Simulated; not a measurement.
# What PBE and MP2 cost for CH6AlB

CH6AlB has 9 atoms, and is taken here with a charge of +1 and with spin multiplicity 2. A run at the MP2/def2-QZVPP level (364 basis functions) needed 37 s, on 2 threads of an Arm Neoverse V2. Every run below took under a minute.

Neighbour distances include: Al–C 1.98 Å, B–C 1.51 Å, Al–H 1.58 Å, C–H 1.09 Å. Single points, computed with an electronic-structure code. Settings: unrestricted. Each run used 2 threads of an Arm Neoverse V2.

| Method | Basis | Energy (hartree) | Correlation energy (hartree) | Wall time | Notes |
| --- | --- | --- | --- | --- | --- |
| PBE-D4 | def2-TZVPP (188 functions) | −308.37039 | – | 23 s |  |
| r²SCAN-D4 | def2-TZVPP (188 functions) | −308.54124 | – | 22 s |  |
| B3LYP-D4 | def2-TZVPP (188 functions) | −308.65760 | – | 12 s |  |
| PBE0-D4 | def2-TZVPP (188 functions) | −308.40722 | – | 11 s |  |
| ωB97M-V | def2-TZVPP (188 functions) | −308.53922 | – | 33 s |  |
| B2PLYP | def2-TZVPP (188 functions) | −308.42232 | – | 15 s | 7 frozen orbitals |
| MP2 | def2-TZVPP (188 functions) | −307.94279 | −0.31856 | 8.0 s | 7 frozen orbitals |
| MP2 | def2-QZVPP (364 functions) | −307.97477 | −0.33946 | 37 s | 7 frozen orbitals |

No ratio to PBE-D4/def2-TZVPP is drawn for the higher levels, because of different settings or searches for a lower state.

The MP2/def2-QZVPP run was launched with `dft run in.yaml --threads 2 --pin off --events-out ev --progress --plain --max-ram 4352MiB`.

Each time is the wall time of a single run on a shared host, where other jobs can slow it. The times of the program are those of a development build of December 2026. Unless noted, its times include a search for a lower state from other starts. The results hold for the settings shown, and need not be converged.
